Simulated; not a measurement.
# How long does r²SCAN take for BSiOF2?

BSiOF2 (SMILES [O-][Si](F)=BF) has 5 atoms, and is taken here with a charge of −1 and with spin multiplicity 1. A run at the r²SCAN-D4/def2-SVPD level (113 basis functions) took 1.4 s, on 2 threads of an Arm Neoverse V2. Every run below took under ten seconds.

Neighbour distances: Si–F 1.72 Å, Si–O 1.54 Å, B–Si 1.87 Å, B–F 1.39 Å. Single points, run with an electronic-structure code. Each one ran with 2 threads of an Arm Neoverse V2.

| Method | Basis | Energy (hartree) | Wall time | Notes |
| --- | --- | --- | --- | --- |
| r²SCAN-D4 | def2-SVPD (113 functions) | −588.88053 | 1.4 s | no search from other starts |
| HF | STO-3G (29 functions) | −579.61668 | 0.10 s |  |

No ratio is drawn from the two times, since the runs differ in settings.

The r²SCAN-D4/def2-SVPD run was launched with `dft run input.yaml --threads 2 --pin off --max-ram 4350MiB --events-out events.jsonl --progress --plain --runs-dir runs`.

Times are wall-clock times, each measured once on a shared host, where other jobs can slow it. The program was a development build of December 2026, and later builds may differ in speed. Unless noted, its times include a search for a lower state from other starts. Results belong to these settings; their convergence is not shown here.
